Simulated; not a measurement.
# What HF and r²SCAN cost for C5H3FO2S

C5H3FO2S (SMILES O=c1cc(O)sc(F)c1) has 12 atoms, and is taken here as neutral and with spin multiplicity 1. A run at the r²SCAN-D4/def2-SVP level (145 basis functions) finished in 2.3 s, on 4 threads of an Arm Neoverse V1. Every run below took under ten seconds.

Neighbour distances include: C–S 1.74 to 1.75 Å, C–F 1.34 Å, C–O 1.22 to 1.34 Å, C–C 1.33 to 1.46 Å. Single points, computed with an electronic-structure code. Hardware for each run: 4 threads of an Arm Neoverse V1.

| Method | Basis | Energy (hartree) | Wall time | Notes |
| --- | --- | --- | --- | --- |
| r²SCAN-D4 | def2-SVP (145 functions) | −840.08243 | 2.3 s | no search from other starts |
| HF | STO-3G (52 functions) | −827.60540 | 0.24 s |  |

No cost ratio is given, since the runs differ in settings.

The r²SCAN-D4/def2-SVP run was launched with `dft run input.yaml --threads 4 --pin off --max-ram 7830MiB --events-out events.jsonl --progress --plain --runs-dir runs`.

Times are wall-clock times, each measured once on a shared host, where other jobs can slow it. The program was a development build of December 2026, and later builds may differ in speed. Unless noted, its times include a search for a lower state from other starts. Results belong to these settings; their convergence is not shown here.
